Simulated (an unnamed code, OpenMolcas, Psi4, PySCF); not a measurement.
# How long does CCSD(T) take for CF2O?

CF2O (SMILES O=C(F)F) has 4 atoms, and is taken here as neutral and with spin multiplicity 3, which need not be its ground state. A run at the CCSD(T)/aug-cc-pVDZ level (92 basis functions) took 47 s in the unnamed code, on 1 thread of an Arm Neoverse V1.

Neighbour distances: C–F 1.31 Å, C–O 1.17 Å. Single points, run with the unnamed code. Settings: unrestricted.

| Method | Basis | Energy (hartree) | Correlation energy (hartree) | Wall time | Hardware | Notes |
| --- | --- | --- | --- | --- | --- | --- |
| PBE | aug-cc-pVDZ (92 functions) | −312.51404 | – | 23 s | 1 thread, Arm Neoverse V1 |  |
| revPBE | aug-cc-pVDZ (92 functions) | −312.72163 | – | 23 s | 1 thread, Arm Neoverse V1 |  |
| r²SCAN | aug-cc-pVDZ (92 functions) | −312.68240 | – | 17 s | 1 thread, Arm Neoverse V1 |  |
| HF | aug-cc-pVDZ (92 functions) | −311.44555 | – | 6.6 s | 1 thread, Arm Neoverse V1 |  |
| B3LYP | aug-cc-pVDZ (92 functions) | −312.81421 | – | 9.6 s | 1 thread, Arm Neoverse V1 |  |
| PBE0 | aug-cc-pVDZ (92 functions) | −312.50997 | – | 11 s | 1 thread, Arm Neoverse V1 |  |
| ωB97M-V | aug-cc-pVDZ (92 functions) | −312.73824 | – | 83 s | 1 thread, Arm Neoverse V1 |  |
| B2PLYP | aug-cc-pVDZ (92 functions) | −312.58196 | – | 14 s | 1 thread, Arm Neoverse V1 | 4 frozen orbitals |
| MP2 | aug-cc-pVDZ (92 functions) | −312.09969 | −0.65414 | 7.8 s | 1 thread, Arm Neoverse V1 | 4 frozen orbitals |
| RPA@PBE | aug-cc-pVDZ (92 functions) | −312.40150 | −1.02829 | 47 s | 1 thread, Arm Neoverse V1 | 4 frozen orbitals |
| CCSD(T) | aug-cc-pVDZ (92 functions) | −312.14121 | −0.69566 | 47 s | 1 thread, Arm Neoverse V1 | 4 frozen orbitals |
| CCSDT | STO-3G (20 functions) | −307.24219 | −0.10921 | 3.0 s | 1 thread, Arm Neoverse V2 | 4 frozen orbitals |
| CCSDT(Q) | STO-3G (20 functions) | −307.24225 | −0.10926 | 7.5 s | 1 thread, Arm Neoverse V2 | 4 frozen orbitals |
| full CI | STO-3G (20 functions) | −307.24220 | – | 5.4 s | 1 thread, Arm Neoverse V2 | 4 frozen orbitals |

No ratio to PBE/aug-cc-pVDZ is drawn for the higher levels, because of different hardware or settings or searches for a lower state. MP2/aug-cc-pVDZ gives 94 % of the correlation energy of CCSD(T)/aug-cc-pVDZ.

The geometry is the same as above. Single points, computed with Psi4 1.11. Settings: aug-cc-pVDZ (92 functions); unrestricted.

| Method | Energy (hartree) | Correlation energy (hartree) | Dipole (D) | Hardware | Notes |
| --- | --- | --- | --- | --- | --- |
| BLYP | −312.78628 | – | 0.03 | 1 thread, Intel Xeon at 2.5 GHz (Skylake/Cascade Lake) |  |
| r²SCAN | −312.68240 | – | 0.31 | 1 thread, Intel Xeon at 2.5 GHz (Skylake/Cascade Lake) | also forces |
| HF | −311.44555 | – | 0.96 | 1 thread, Intel Xeon Platinum 8259CL (Cascade Lake) |  |
| PBE0 | −312.50997 | – | 0.52 | 1 thread, Intel Xeon at 2.5 GHz (Skylake/Cascade Lake) |  |
| DSD-PBEP86 | −312.30136 | – | – | 1 thread, Intel Xeon Platinum 8259CL (Cascade Lake) | 4 frozen orbitals; density fitting for correlation |
| MP2 | −312.09969 | −0.65414 | – | 1 thread, Intel Xeon Platinum 8259CL (Cascade Lake) | 4 frozen orbitals |
| MP3 | −312.11238 | −0.66683 | – | 1 thread, Intel Xeon Platinum 8259CL (Cascade Lake) | 4 frozen orbitals |
| CCSD | −312.12332 | −0.67777 | – | 1 thread, Intel Xeon at 2.5 GHz (Skylake/Cascade Lake) | 4 frozen orbitals |

MP2 gives 97 % of the correlation energy of CCSD.

The geometry is the same as above. Single points, computed with PySCF 2.14.0. Settings: aug-cc-pVDZ (92 functions); unrestricted. Hardware for each run: 1 thread of an Arm Neoverse V1.

| Method | Energy (hartree) | Correlation energy (hartree) | Dipole (D) | Notes |
| --- | --- | --- | --- | --- |
| PBE | −312.51404 | – | 0.02 |  |
| r²SCAN | −312.68240 | – | 0.31 |  |
| PBE0 | −312.50997 | – | 0.52 |  |
| B2PLYP | −312.58196 | – | – | 4 frozen orbitals |
| CCSD(T) | −312.06933 | −0.72731 | – | 4 frozen orbitals |

The geometry is the same as above. Single points, computed with OpenMolcas 26.06. Hardware for each run: 1 thread of an Arm Neoverse V1.

| Method | Basis | Energy (hartree) | Dipole (D) | Notes |
| --- | --- | --- | --- | --- |
| PBE | aug-cc-pVDZ (92 functions) | −312.51404 | 0.02 | unrestricted |
| r²SCAN | aug-cc-pVDZ (92 functions) | −312.68240 | 0.31 | unrestricted |
| HF | aug-cc-pVDZ (92 functions) | −311.44555 | 0.96 | unrestricted |
| PBE0 | aug-cc-pVDZ (92 functions) | −312.50997 | 0.52 | unrestricted |
| CCSD(T) | def2-SVPD (89 functions) | −311.72595 | – | 6 frozen orbitals; restricted open-shell |

The CCSD(T)/aug-cc-pVDZ (unnamed code) run was launched with `dft run in.yaml --threads 1 --pin off --max-ram 3480MiB --events-out events.jsonl --progress --plain --runs-dir runs`.

Times are wall-clock times, each measured once on a host shared with other jobs, which makes it rough. The unnamed code was a development build of December 2026, and later builds may differ in speed. Unless noted, its times include a search for a lower state from other starts. Results belong to these settings; their convergence is not shown here.
